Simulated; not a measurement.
# What PBE and r²SCAN cost for MgO2

The system is a crystal of composition MgO2. A relaxation of cell and atoms at the r²SCAN level (6 atoms, 10×10×8 k mesh) needed 7.7 min, on 1 thread of an Arm Neoverse V1. Every run below took under ten minutes.

Starting cell: 6 atoms, space group P4_2/nmc, edges of 3.552, 3.552 and 5.113 Å, angles of 90°, 10.75 Å³ per atom. Relaxations of cell and atoms, computed with an electronic-structure code. Further output: populations. Settings: spin-polarised.

| Method | Basis | k mesh | Relaxed volume (Å³/atom) | Gap (eV) | Net moment (μB) | Wall time | Hardware |
| --- | --- | --- | --- | --- | --- | --- | --- |
| PBE | PAW, 420 eV | 6×6×4 | 10.51 | none | 3.97 | 48 s | 1 thread, Arm Neoverse V2 |
| r²SCAN | PAW, 500 eV | 10×10×8 | 10.11 | none | 4.00 | 7.7 min | 1 thread, Arm Neoverse V1 |

No ratio is drawn from the two times, since the runs differ in hardware and settings.

The r²SCAN run was launched with `dft run input.yaml --threads 1 --pin off --max-ram 3072MiB --backend cpu --events-out ev --progress --plain --runs-dir out`.

Each time is the wall time of a single run on a host shared with other jobs, which makes it rough. The times of the program are those of a development build of December 2026. With spin, its times can include a search for a lower state. Some runs may not have reached the lowest state. The results hold for the settings shown, and need not be converged.
